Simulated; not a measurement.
Be33S32: results and run times by method

The system is a supercell of composition Be33S32. A run at the HSE06 level (65 atoms, 1×1×1 shifted k mesh) took 24 s, on one NVIDIA GB300 GPU and 8 threads of an Arm Neoverse V2. Every run below took under a minute.

Cell: 65 atoms, edges of 9.676 Å, angles of 90°, 13.94 Å³ per atom. Single points with forces, populations and analysis of states, computed with an electronic-structure code. Settings: a 1×1×1 shifted k mesh; spin-polarised; symmetry off. Each run used one NVIDIA GB300 GPU and 8 threads of an Arm Neoverse V2.

Method  Basis        Gap (eV)  Largest force (eV/Å)  Net moment (μB)  Wall time
r²SCAN  PAW, 500 eV  0.22      0.120                 2.00             7.0 s
HSE06   PAW, 420 eV  –         0.102                 –                24 s

No ratio is drawn from the two times, since the runs differ in settings. At one k point in this cell, the results of HSE06 may be off.

The HSE06 run was launched with:
    dft run in.yaml --threads 8 --pin off --max-ram 118750MiB --runs-dir r --events-out ev --progress --plain --backend cuda --devices 0,

Each time is the wall time of a single run on a host shared with other jobs, which makes it rough. Other jobs may have used the GPU too. The program was a development build of December 2026, and later builds may differ in speed. With spin, its times can include a search for a lower state. Gaps lie between the cell's highest filled and lowest empty level on the k mesh. Results belong to these settings; their convergence is not shown here.
